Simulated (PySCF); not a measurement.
# CH3F3O3Si at 9 levels of theory: results, times and hardware

CH3F3O3Si has 11 atoms, and is taken here as neutral and with spin multiplicity 1. A run at the CCSD(T)/def2-SVP level (131 basis functions) finished in 2.3 min in PySCF, on 2 threads of an AMD EPYC 9R14 (Zen 4). Every run below took under five minutes.

Neighbour distances: Si–O 1.62 Å, Si–C 1.93 Å, C–F 1.35 Å, O–H 0.96 Å. Single points, run with PySCF 2.14.0. Settings: density fitting. Hardware for each run: 2 threads of an AMD EPYC 9R14 (Zen 4).

| Method | Basis | Energy (hartree) | Correlation energy (hartree) | HOMO–LUMO gap (eV) | Dipole (D) | Wall time | Notes |
| --- | --- | --- | --- | --- | --- | --- | --- |
| PBE-D4 | def2-TZVPP (301 functions) | −854.34496 | – | 6.87 | 0.74 | 26 s |  |
| SVWN5 | def2-TZVPP (301 functions) | −850.08311 | – | 6.92 | 0.73 | 20 s |  |
| r²SCAN-D4 | def2-TZVPP (301 functions) | −854.78074 | – | 7.93 | 0.79 | 39 s |  |
| B3LYP-D4 | def2-TZVPP (301 functions) | −855.08038 | – | 8.85 | 0.81 | 17 s |  |
| PBE0-D4 | def2-TZVPP (301 functions) | −854.36857 | – | 9.44 | 0.80 | 15 s |  |
| ωB97M-V | def2-TZVPP (301 functions) | −854.89568 | – | 13.26 | 0.83 | 95 s |  |
| PBE-QIDH | def2-TZVPP (301 functions) | −854.21013 | – | – | – | 16 s | 12 frozen orbitals |
| MP2 | def2-TZVPP (301 functions) | −853.63049 | −1.72707 | – | – | 5.1 s | 12 frozen orbitals |
| CCSD(T) | def2-SVP (131 functions) | −852.44471 | −1.37577 | – | – | 2.3 min | 12 frozen orbitals |

On like hardware and at like settings, ωB97M-V/def2-TZVPP took about 3.7 times as long as PBE-D4/def2-TZVPP, PBE-QIDH/def2-TZVPP about 0.63 times and MP2/def2-TZVPP about 0.20 times. A ratio under one can come from fewer iterations or a quieter host. No ratio to PBE-D4/def2-TZVPP is drawn for CCSD(T)/def2-SVP, since the runs differ in settings.

The CCSD(T)/def2-SVP run was launched with `python input.py`.

Times are wall-clock times, each measured once on a shared host, where other jobs can slow it. The results hold for the settings shown, and need not be converged.
